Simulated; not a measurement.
SnH4: results and run times by method

SnH4 has 5 atoms, and is taken here with a charge of +1 and with spin multiplicity 4, which need not be its ground state. A run at the CCSDT(Q)/def2-SVP level (46 basis functions) finished in 8.0 s, on 1 thread of an Arm Neoverse V2. Every run below took under ten seconds.

Neighbour distances: Sn–H 1.73 Å. Single points, run with an electronic-structure code. Settings: core potential.

Method          Basis                       Energy (hartree)  Correlation energy (hartree)  Wall time  Hardware                                            Notes
LDA             def2-SVP (46 functions)     −215.65209        –                             1.9 s      1 thread, Arm Neoverse V2                           unrestricted
PBE             def2-SVP (46 functions)     −216.03459        –                             3.4 s      1 thread, Arm Neoverse V2                           unrestricted
r²SCAN          def2-SVP (46 functions)     −216.12551        –                             8.0 s      1 thread, Arm Neoverse V2                           unrestricted; also forces
HF              def2-SVP (46 functions)     −215.06110        –                             0.48 s     1 thread, Arm Neoverse V2                           unrestricted
B3LYP           def2-SVP (46 functions)     −216.11758        –                             1.8 s      1 thread, Arm Neoverse V2                           unrestricted
PBE0            def2-SVP (46 functions)     −216.04534        –                             2.1 s      1 thread, Arm Neoverse V2                           unrestricted; also forces
ωB97X-V         def2-SVP (46 functions)     −216.00618        –                             7.0 s      1 thread, Arm Neoverse V2                           unrestricted
B2PLYP          def2-SVP (46 functions)     −215.74299        –                             1.3 s      1 thread, Arm Neoverse V2                           9 frozen orbitals; unrestricted
MP2             def2-SVP (46 functions)     −215.12655        −0.06546                      0.81 s     1 thread, Arm Neoverse V2                           9 frozen orbitals; unrestricted; also forces
RPA@PBE         def2-SVP (46 functions)     −215.22533        −0.19175                      5.5 s      1 thread, Arm Neoverse V2                           9 frozen orbitals; unrestricted
SC-NEVPT2(7,7)  def2-SVP (46 functions)     −215.13584        –                             2.5 s      1 thread, Arm Neoverse V2                           frozen core; restricted open-shell
BCCD            def2-SVP (46 functions)     −215.17783        −0.11673                      1.5 s      1 thread, Arm Neoverse V2                           4 frozen orbitals; unrestricted
CCSD(T)         def2-SVP (46 functions)     −215.15244        −0.09135                      2.0 s      1 thread, Arm Neoverse V2                           9 frozen orbitals; unrestricted; also forces
CCSD(T)         def2-TZVPP (106 functions)  −215.18480        −0.11240                      2.4 s      1 × NVIDIA H100 + 2 threads, AMD EPYC 7R13 (Zen 3)  9 frozen orbitals; restricted open-shell
CCSDT           def2-SVP (46 functions)     −215.15318        −0.09216                      2.5 s      1 thread, Arm Neoverse V2                           9 frozen orbitals; unrestricted; density fitting
CCSDT(Q)        def2-SVP (46 functions)     −215.15338        −0.09228                      8.0 s      1 thread, Arm Neoverse V2                           9 frozen orbitals; unrestricted

No ratio to PBE/def2-SVP is drawn for the higher levels, because of different hardware or settings or searches for a lower state. CCSDT(Q)/def2-SVP lies 0.94 millihartree below CCSD(T)/def2-SVP.

The CCSDT(Q)/def2-SVP run was launched with:
    dft run in.yaml --threads 1 --pin off --events-out ev --progress --plain --max-ram 2393MiB

Each time is the wall time of a single run on a host shared with other jobs, which makes it rough. Other jobs may have used the GPU too. The program was a development build of December 2026, and later builds may differ in speed. Unless noted, its times include a search for a lower state from other starts. Results belong to these settings; their convergence is not shown here.
